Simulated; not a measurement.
# Timings for Mg2Br3: PBE, CCSD(T) and more

Mg2Br3 has 5 atoms, and is taken here as neutral and with spin multiplicity 2. A run at the CCSD(T)/def2-SVP level (132 basis functions) finished in 2.2 min, on 4 threads of an Arm Neoverse V1, building on an earlier run.

Neighbour distances: Mg–Br 2.35 to 2.63 Å, Mg–Mg 3.51 Å. Single points, run with an electronic-structure code. Settings: unrestricted; no search from other starts; started from an earlier run. Each one ran with 4 threads of an Arm Neoverse V1.

| Method | Basis | Energy (hartree) | Correlation energy (hartree) | Dipole (D) | Wall time | Notes |
| --- | --- | --- | --- | --- | --- | --- |
| PBE-D4 | def2-TZVP (208 functions) | −8121.47144 | – | 4.24 | 6.5 s | also forces |
| r²SCAN-D4 | def2-TZVP (208 functions) | −8122.79156 | – | – | 16 s |  |
| HF | def2-TZVP (208 functions) | −8116.75654 | – | – | 7.0 s |  |
| LC-ωPBE | def2-TZVP (208 functions) | −8121.66189 | – | – | 9.0 s |  |
| PBE0-D4 | def2-TZVP (208 functions) | −8121.78337 | – | – | 11 s |  |
| ωB97M-V | def2-TZVP (208 functions) | −8122.42869 | – | – | 32 s |  |
| MP2 | def2-TZVP (208 functions) | −8117.95129 | −1.19475 | – | 9.5 s | 29 frozen orbitals |
| CCSD(T) | def2-SVP (132 functions) | −8116.44012 | −0.77194 | – | 2.2 min | 29 frozen orbitals |

No ratio to PBE-D4/def2-TZVP is drawn for the higher levels, since the runs differ in settings.

The CCSD(T)/def2-SVP run was launched with `dft run in.yaml --threads 4 --pin off --events-out ev --progress --plain --max-ram 4787MiB`.

Each time is the wall time of a single run on a host shared with other jobs, which makes it rough. The program was a development build of December 2026, and later builds may differ in speed. Results belong to these settings; their convergence is not shown here.
